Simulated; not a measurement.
# How long does r²SCAN take for C2H4ClGa?

C2H4ClGa (SMILES C[CH-][Ga+][Cl]) has 8 atoms, and is taken here as neutral and with spin multiplicity 1. A run at the r²SCAN-D4/def2-SVP level (98 basis functions) needed 1.9 s, on 2 threads of an Arm Neoverse V1.

Neighbour distances: Ga–Cl 2.13 Å, Ga–C 2.04 Å, C–C 1.51 Å, C–H 1.09 to 1.11 Å. Single points, run with an electronic-structure code. Each run used 2 threads of an Arm Neoverse V1.

| Method | Basis | Energy (hartree) | Wall time | Notes |
| --- | --- | --- | --- | --- |
| r²SCAN-D4 | def2-SVP (98 functions) | −2463.10410 | 1.9 s | no search from other starts |
| HF | STO-3G (41 functions) | −2432.52445 | 0.26 s |  |

No ratio is drawn from the two times, since the runs differ in settings.

The r²SCAN-D4/def2-SVP run was launched with `dft run input.yaml --threads 2 --pin off --max-ram 4350MiB --events-out events.jsonl --progress --plain --runs-dir runs`.

Each time is the wall time of a single run on a shared host, where other jobs can slow it. The program was a development build of December 2026, and later builds may differ in speed. Unless noted, its times include a search for a lower state from other starts. The results hold for the settings shown, and need not be converged.
